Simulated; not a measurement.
# CH2F2Ga at 3 levels of theory: results, times and hardware

CH2F2Ga (SMILES F[CH](F)[GaH+]) has 6 atoms, and is taken here with a charge of +1 and with spin multiplicity 1. A run at the CCSD(T)/def2-TZVP level (153 basis functions) took 46 s, on 2 threads of an Arm Neoverse V1. Every run below took under a minute.

Neighbour distances: Ga–C 2.05 Å, C–F 1.34 Å, Ga–H 1.54 Å, C–H 1.09 Å. Single points, run with an electronic-structure code. Each one ran with 2 threads of an Arm Neoverse V1.

| Method | Basis | Energy (hartree) | Correlation energy (hartree) | HOMO–LUMO gap (eV) | Wall time | Notes |
| --- | --- | --- | --- | --- | --- | --- |
| PBE0 | def2-TZVPD (189 functions) | −2163.13279 | – | 6.25 | 4.5 s | also forces |
| CCSD(T) | def2-TZVP (153 functions) | −2161.83959 | −0.88874 | – | 46 s | 12 frozen orbitals |

No ratio is drawn from the two times, since the runs differ in settings.

Another geometry was used too. Neighbour distances: Ga–C 2.19 Å, C–F 1.33 to 1.34 Å, Ga–H 1.63 Å, C–H 1.10 Å. Single point, run with an electronic-structure code. Settings: def2-SVP (84 functions); no search from other starts. r²SCAN-D4 took 1.4 s on 2 threads of an Arm Neoverse V1. Result: energy −2162.95919 hartree.

The CCSD(T)/def2-TZVP run was launched with `dft run input.yaml --threads 2 --pin off --max-ram 4350MiB --events-out events.jsonl --progress --plain --runs-dir runs`.

Each time is the wall time of a single run on a shared host, where other jobs can slow it. The program was a development build of December 2026, and later builds may differ in speed. Unless noted, its times include a search for a lower state from other starts. Results belong to these settings; their convergence is not shown here.
